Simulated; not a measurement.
# SiN3H6: results and run times by method

SiN3H6 (SMILES NN[SiH]=[NH2+]) has 10 atoms, and is taken here with a charge of +1 and with spin multiplicity 1. A run at the CCSD(T)/def2-SVP level (90 basis functions) finished in 12 s, on 1 thread of an Intel Xeon at 2.5 GHz (Skylake/Cascade Lake). Every run below took under a minute.

Neighbour distances: Si–N 1.65 to 1.67 Å, N–N 1.43 Å, Si–H 1.46 Å, N–H 1.02 Å. Single points, computed with an electronic-structure code. Each run used 1 thread of an Intel Xeon at 2.5 GHz (Skylake/Cascade Lake).

| Method | Basis | Energy (hartree) | Correlation energy (hartree) | Wall time | Notes |
| --- | --- | --- | --- | --- | --- |
| MP2 | def2-TZVPP (219 functions) | −456.37369 | −0.73364 | 14 s | 8 frozen orbitals |
| CCSD(T) | def2-SVP (90 functions) | −455.98049 | −0.64795 | 12 s | 8 frozen orbitals |

No ratio is drawn from the two times, since the runs differ in settings.

Another geometry was used too. Neighbour distances: Si–N 1.67 to 1.68 Å, N–N 1.42 Å, Si–H 1.44 Å, N–H 1.01 to 1.02 Å. Single point, computed with an electronic-structure code. Settings: def2-SVP (90 functions); no search from other starts. r²SCAN-D4 took 3.9 s on 1 thread of an Intel Xeon at 2.5 GHz (Skylake/Cascade Lake). Result: energy −456.77242 hartree.

The CCSD(T)/def2-SVP run was launched with `dft run input.yaml --threads 1 --pin off --max-ram 2610MiB --events-out events.jsonl --progress --plain --runs-dir runs`.

Times are wall-clock times, each measured once on a shared host, where other jobs can slow it. The times of the program are those of a development build of December 2026. Unless noted, its times include a search for a lower state from other starts. Results belong to these settings; their convergence is not shown here.
